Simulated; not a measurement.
# How long does r²SCAN take for C4H2F3O?

C4H2F3O (SMILES FCOc1c(F)[c+]1F) has 10 atoms, and is taken here with a charge of +1 and with spin multiplicity 1. A run at the r²SCAN-D4/def2-SVP level (122 basis functions) needed 2.0 s, on 2 threads of an Intel Xeon at 2.7 GHz. Every run below took under ten seconds.

Neighbour distances: C–F 1.27 to 1.33 Å, C–O 1.25 to 1.45 Å, C–C 1.37 to 1.42 Å, C–H 1.10 Å. Single points, run with an electronic-structure code. Each one ran with 2 threads of an Intel Xeon at 2.7 GHz.
- r²SCAN-D4 (def2-SVP, 122 functions; no search from other starts): 2.0 s; energy −527.30913 hartree
- HF (STO-3G, 42 functions): 0.32 s; energy −518.41853 hartree

No ratio is drawn from the two times, since the runs differ in settings.

The r²SCAN-D4/def2-SVP run was launched with `dft run input.yaml --threads 2 --pin off --max-ram 4350MiB --events-out events.jsonl --progress --plain --runs-dir runs`.

Each time is the wall time of a single run on a shared host, where other jobs can slow it. The times of the program are those of a development build of December 2026. Unless noted, its times include a search for a lower state from other starts. Results belong to these settings; their convergence is not shown here.
